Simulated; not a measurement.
Hg3S2: results and run times by method

Hg3S2 has 5 atoms, and is taken here as neutral and with spin multiplicity 3, which need not be its ground state. A run at the CCSD(T)/def2-SVP level (132 basis functions) took 5.3 min, on 4 threads of an Arm Neoverse V2, building on an earlier run. Every run below took under ten minutes.

Neighbour distances: S–S 1.93 Å. No bond of normal length joins Hg, Hg, Hg and S2, which come within 3.49 Å. Single points, run with an electronic-structure code. Settings: unrestricted; no search from other starts; core potential; started from an earlier run. Hardware for each run: 4 threads of an Arm Neoverse V2.

Method     Basis                      Energy (hartree)  Correlation energy (hartree)  Wall time  Notes
LDA        def2-TZVP (203 functions)  −1253.56427       –                             2.7 s
PBE-D4     def2-TZVP (203 functions)  −1256.74450       –                             5.5 s
B97M-V     def2-TZVP (203 functions)  −1256.71982       –                             21 s
r²SCAN-D4  def2-TZVP (203 functions)  −1257.10537       –                             14 s
PBE0-D4    def2-TZVP (203 functions)  −1256.67261       –                             9.0 s
MP2        def2-TZVP (203 functions)  −1254.41098       −1.67786                      10 s       10 frozen orbitals
CCSD(T)    def2-SVP (132 functions)   −1253.78090       −1.34079                      5.3 min    10 frozen orbitals

No ratio to PBE-D4/def2-TZVP is drawn for the higher levels, because of different settings or a start from an earlier run.

The CCSD(T)/def2-SVP run was launched with:
    dft run in.yaml --threads 4 --pin off --events-out ev --progress --plain --max-ram 4787MiB

Times are wall-clock times, each measured once on a host shared with other jobs, which makes it rough. The times of the program are those of a development build of December 2026. Results belong to these settings; their convergence is not shown here.
